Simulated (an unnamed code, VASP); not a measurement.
OsPSe: PBEsol and r²SCAN

The system is a crystal of composition OsPSe. A relaxation of cell and atoms at the r²SCAN+rVV10 level (6 atoms, 6×6×4 k mesh) took 24 min in VASP, with 1 MPI rank on an AMD EPYC (Zen 5).

Starting cell: 6 atoms, space group P6_3/mmc, edges of 4.403, 4.403 and 5.316 Å, angles of 90°, 90° and 120°, 14.87 Å³ per atom. Relaxation of cell and atoms, computed with VASP 6.6.1. Settings: plane waves to 660 eV with PAW (Os, P, Se); a 6×6×4 k mesh; no spin polarisation. r²SCAN+rVV10 took 24 min with 1 MPI rank on an AMD EPYC (Zen 5). Result: relaxed volume 15.21 Å³/atom, no gap.

The time of r²SCAN+rVV10 includes a first relaxation with PBE, which took 3.1 min.

Starting cell: 6 atoms, space group P1, edges of 4.417, 4.327 and 5.261 Å, angles of 88°, 91.2° and 119.9°, 14.52 Å³ per atom. Relaxation of cell and atoms, computed with the unnamed code. Further output: fields on a grid. Settings: plane waves to 420 eV with PAW; a 6×6×4 k mesh; no spin polarisation; PBEsol. Result: relaxed volume 17.82 Å³/atom, no gap.

Each step of the r²SCAN+rVV10 run was launched with:
    mpirun -np 1 vasp_std > vasp.out

Times are wall-clock times, each measured once on a shared host, where other jobs can slow it. The unnamed code was a development build of December 2026. Results belong to these settings; their convergence is not shown here.
